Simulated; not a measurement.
Zn16BSn15P32: results and run times by method

The system is a supercell of composition Zn16BSn15P32. A run at the r²SCAN level (64 atoms, 1×1×1 shifted k mesh) needed 37 s, on one NVIDIA H100 GPU and 5 threads of an AMD EPYC 7R13 (Zen 3). Every run below took under a minute.

Cell: 64 atoms, edges of 11.244, 11.244 and 11.281 Å, angles of 90°, 22.28 Å³ per atom. Single point with forces, populations and analysis of states, computed with an electronic-structure code. Settings: plane waves to 500 eV with PAW; a 1×1×1 shifted k mesh; spin-polarised; symmetry off. r²SCAN took 37 s on one NVIDIA H100 GPU and 5 threads of an AMD EPYC 7R13 (Zen 3). Result: gap 0.06 eV, largest force 0.158 eV/Å, net moment 0.96 μB.

Starting cell: 64 atoms, edges of 11.244, 11.244 and 11.281 Å, angles of 90°, 22.28 Å³ per atom. Its atoms' positions may differ from those above. Relaxation of the atoms, run with an electronic-structure code. Further output: populations and fields on a grid. Settings: plane waves to 420 eV with PAW; a 1×1×1 shifted k mesh; spin-polarised; symmetry off. PBEsol took 52 s on one NVIDIA H100 GPU and 5 threads of an AMD EPYC 7R13 (Zen 3). Result: gap 0.06 eV, net moment 0.90 μB.

A busy host probably lengthened the run of PBEsol.

The r²SCAN run was launched with:
    dft run in.yaml --threads 5 --pin off --max-ram 61750MiB --runs-dir r --events-out ev --progress --plain --backend cuda --devices 0, --max-vram 37GiB

Each time is the wall time of a single run on a shared host, where other jobs can slow it. Other jobs may have used the GPU too. The times of the program are those of a development build of December 2026. With spin, its times can include a search for a lower state. Gaps lie between the cell's highest filled and lowest empty level on the k mesh. Results belong to these settings; their convergence is not shown here.
